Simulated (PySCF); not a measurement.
# How long does PBE0 take for C7H8Se?

C7H8Se (SMILES C=CCc1ccc[se]1) has 16 atoms, and is taken here as neutral and with spin multiplicity 1. An NMR calculation at the PBE0/pcSseg-1 level (200 basis functions) needed 43 s in PySCF, on 1 thread of an Arm Neoverse V1. Every run below took under a minute.

Neighbour distances: C–Se 1.86 to 1.88 Å, C–C 1.32 to 1.50 Å, C–H 1.07 to 1.09 Å. NMR calculations, run with PySCF 2.14.0 (with in-house routines). Settings: density fitting. Each run used 1 thread of an Arm Neoverse V1.

| Method | Basis | Mean C shielding (ppm) | Mean H shielding (ppm) | HOMO–LUMO gap (eV) | Wall time | Notes |
| --- | --- | --- | --- | --- | --- | --- |
| B3LYP | 6-31G* (146 functions) | 78.1 | 27.01 | 5.61 | 26 s | also field gradients |
| PBE0 | pcSseg-1 (200 functions) | 61.0 | 26.01 | 5.95 | 43 s | also field gradients and fields on a grid |
| X3LYP | pcSseg-1 (200 functions) | 55.1 | 26.20 | 5.68 | 36 s |  |

No ratio to B3LYP/6-31G* is drawn for PBE0/pcSseg-1 or X3LYP/pcSseg-1, since the runs differ in settings.

Times are wall-clock times, each measured once on a host shared with other jobs, which makes it rough. Results belong to these settings; their convergence is not shown here.
